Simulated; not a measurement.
# Mg3Gd at 2 levels of theory: results, times and hardware

The system is a periodic cell of composition Mg3Gd. A run at the r²SCAN level (8 atoms, 8×8×4 k mesh) needed 1.7 min, on 2 threads of an Arm Neoverse V2. Every run below took under five minutes.

Cell: 8 atoms, edges of 5.206, 5.206 and 10.392 Å, angles of 59.9°, 59.9° and 60°, 24.87 Å³ per atom. Single points with forces, stress, populations and fields on a grid, run with an electronic-structure code. Settings: an 8×8×4 k mesh; spin-polarised. Each run used 2 threads of an Arm Neoverse V2.
- PBE (plane waves to 420 eV with PAW; started from an earlier run; also bands on a path, DOS and Bader charges): 3.1 min; no gap, pressure 0.0 GPa, largest force 0.007 eV/Å
- r²SCAN (plane waves to 500 eV with PAW): 1.7 min; no gap, pressure −0.4 GPa, largest force 0.019 eV/Å

No cost ratio is given, since the runs differ in settings.

The r²SCAN run was launched with `dft run input.yaml --threads 2 --pin off --max-ram 2662MiB --backend cpu --events-out ev --progress --plain --runs-dir out`.

Each time is the wall time of a single run on a shared host, where other jobs can slow it. The times of the program are those of a development build of December 2026. With spin, its times can include a search for a lower state. The results hold for the settings shown, and need not be converged.
